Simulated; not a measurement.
TiO2Cl2 at 9 levels of theory: results, times and hardware

TiO2Cl2 has 5 atoms, and is taken here with a charge of +1 and with spin multiplicity 6, which need not be its ground state. A run at the RPA@PBE/def2-SVP level (95 basis functions) finished in 2.6 min, on 1 thread of an AMD EPYC 7R13 (Zen 3).

Neighbour distances: Ti–Cl 2.37 Å, Ti–O 1.85 Å. Single points, run with an electronic-structure code. Settings: def2-SVP (95 functions); unrestricted. Hardware for each run: 1 thread of an AMD EPYC 7R13 (Zen 3).

Method   Energy (hartree)  Correlation energy (hartree)  Wall time  Notes
BLYP     −1919.38280       –                             55 s
PBE      −1918.61263       –                             1.8 min
r²SCAN   −1919.19898       –                             3.7 min    also forces
HF       −1916.25195       –                             96 s
B3LYP    −1919.37815       –                             77 s
PBE0     −1918.66575       –                             88 s       also forces
ωB97M-V  −1919.16674       –                             5.4 min    also forces
B2PLYP   −1918.64199       –                             59 s       21 frozen orbitals
RPA@PBE  −1917.25619       −1.22501                      2.6 min    21 frozen orbitals

No ratio to PBE is drawn for the higher levels, because of different settings or searches for a lower state.

The RPA@PBE run was launched with:
    dft run in.yaml --threads 1 --pin off --events-out ev --progress --plain --max-ram 4096MiB --backend cpu

Each time is the wall time of a single run on a host shared with other jobs, which makes it rough. The times of the program are those of a development build of December 2026. Unless noted, its times include a search for a lower state from other starts. Results belong to these settings; their convergence is not shown here.
